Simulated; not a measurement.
# The cost of calculations on C10H12CuF6O6

C10H12CuF6O6 has 35 atoms, and is taken here with a charge of −1 and with spin multiplicity 3, which need not be its ground state. A run at the PBE-QIDH/def2-TZVP level (799 basis functions) needed 34 s, on one NVIDIA H100 GPU and 2 threads of an AMD EPYC 7R13 (Zen 3), building on an earlier run.

Neighbour distances include: Cu–O 1.97 to 2.21 Å, C–F 1.35 Å, C–O 1.27 to 1.28 Å, C–C 1.40 to 1.55 Å. No bond of normal length joins C10H10CuF6O5 and H2O, which come within 1.60 Å. Single points, computed with an electronic-structure code. Settings: def2-TZVP (799 functions); unrestricted; no search from other starts; density fitting. Each one ran with one NVIDIA H100 GPU and 2 threads of an AMD EPYC 7R13 (Zen 3).
- PBE-D4 (started from an earlier run): 14 s; energy −3078.26948 hartree
- PBE0-D4: 13 s; energy −3078.25457 hartree
- PBE-QIDH (31 frozen orbitals; started from an earlier run): 34 s; energy −3077.70931 hartree

No ratio to PBE-D4 is drawn for PBE0-D4 or PBE-QIDH, because of different settings or a start from an earlier run. The highest filled level lies above zero in at least one run, where the extra charge is then held only by the finite basis.

The PBE-QIDH run was launched with `dft run in.yaml --threads 2 --pin off --events-out ev --progress --plain --max-ram 32768MiB --backend cuda --devices 0, --max-vram 18GiB`.

Each time is the wall time of a single run on a host shared with other jobs, which makes it rough. Other jobs may have used the GPU too. The program was a development build of December 2026, and later builds may differ in speed. The results hold for the settings shown, and need not be converged.
